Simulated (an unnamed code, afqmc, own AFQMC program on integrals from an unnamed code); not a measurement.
# How long does CCSDT(Q) take for CuN?

CuN has 2 atoms, and is taken here as neutral and with spin multiplicity 1. A run at the CCSDT(Q)/def2-TZVP level (76 basis functions) took 18 s in the unnamed code, on one NVIDIA H100 GPU and 1 thread of an AMD EPYC 7R13 (Zen 3).

Neighbour distances: Cu–N 1.74 Å. Single points, run with the unnamed code.

| Method | Basis | Energy (hartree) | Correlation energy (hartree) | Wall time | Hardware | Notes |
| --- | --- | --- | --- | --- | --- | --- |
| PBE | def2-SVP (45 functions) | −1694.52312 | – | 16 s | 1 thread, Arm Neoverse V1 | unrestricted |
| B97M-V | def2-SVP (45 functions) | −1694.47229 | – | 34 s | 1 thread, Arm Neoverse V1 | unrestricted |
| r²SCAN | def2-SVP (45 functions) | −1694.78866 | – | 24 s | 1 thread, Arm Neoverse V1 | unrestricted |
| HF | def2-SVP (45 functions) | −1692.96785 | – | 6.0 s | 1 thread, Arm Neoverse V1 | unrestricted |
| B3LYP | def2-SVP (45 functions) | −1694.87346 | – | 7.5 s | 1 thread, Arm Neoverse V1 | unrestricted |
| PBE0 | def2-SVP (45 functions) | −1694.51448 | – | 4.8 s | 1 thread, Arm Neoverse V1 | unrestricted |
| ωB97M-V | def2-SVP (45 functions) | −1694.70496 | – | 25 s | 1 thread, Arm Neoverse V1 | unrestricted |
| B2PLYP | def2-SVP (45 functions) | −1694.43158 | – | 7.5 s | 1 thread, Arm Neoverse V1 | 10 frozen orbitals; unrestricted |
| RPA@PBE | def2-SVP (45 functions) | −1693.52701 | −0.63603 | 20 s | 1 thread, Arm Neoverse V1 | 10 frozen orbitals; unrestricted |
| CCSD(T) | def2-TZVPP (95 functions) | −1693.86711 | −0.66424 | 10 s | 1 thread, Intel Xeon Platinum 8375C (Ice Lake) | 10 frozen orbitals |
| CCSD(T) | def2-QZVPP (157 functions) | −1693.95339 | −0.70629 | 33 s | 1 thread, Intel Xeon Platinum 8375C (Ice Lake) | 10 frozen orbitals |
| CCSDT(Q) | def2-TZVP (76 functions) | −1693.80711 | −0.60612 | 18 s | 1 × NVIDIA H100 + 1 thread, AMD EPYC 7R13 (Zen 3) | 10 frozen orbitals |

No ratio to PBE/def2-SVP is drawn for the higher levels, because of different hardware or settings or searches for a lower state. ⟨S²⟩ of the unrestricted determinant reaches 2.01, against 0.00 for a pure spin state. The T1 diagnostic reaches 0.072, so coupled cluster is less dependable here than usual. A busy host probably lengthened the run of CCSDT(Q)/def2-TZVP.

The geometry is the same as above. Single point, run with afqmc (an in-house AFQMC program). Settings: def2-TZVP (76 functions); 16 correlated electrons; integrals made beforehand; AFQMC/HF (phaseless, with the HF trial state; statistical error 1.34 millihartree) on one NVIDIA H100 GPU and 2 threads of an AMD EPYC 7R13 (Zen 3). Result: energy −1693.81737 hartree.

The CCSDT(Q)/def2-TZVP run was launched with `dft run in.yaml --threads 1 --pin off --events-out ev --progress --plain --max-ram 24576MiB --backend cuda --devices 0, --max-vram 18GiB`.

Each time is the wall time of a single run on a shared host, where other jobs can slow it. Other jobs may have used the GPU too. The times of the unnamed code are those of a development build of December 2026. Unless noted, its times include a search for a lower state from other starts. The results hold for the settings shown, and need not be converged.
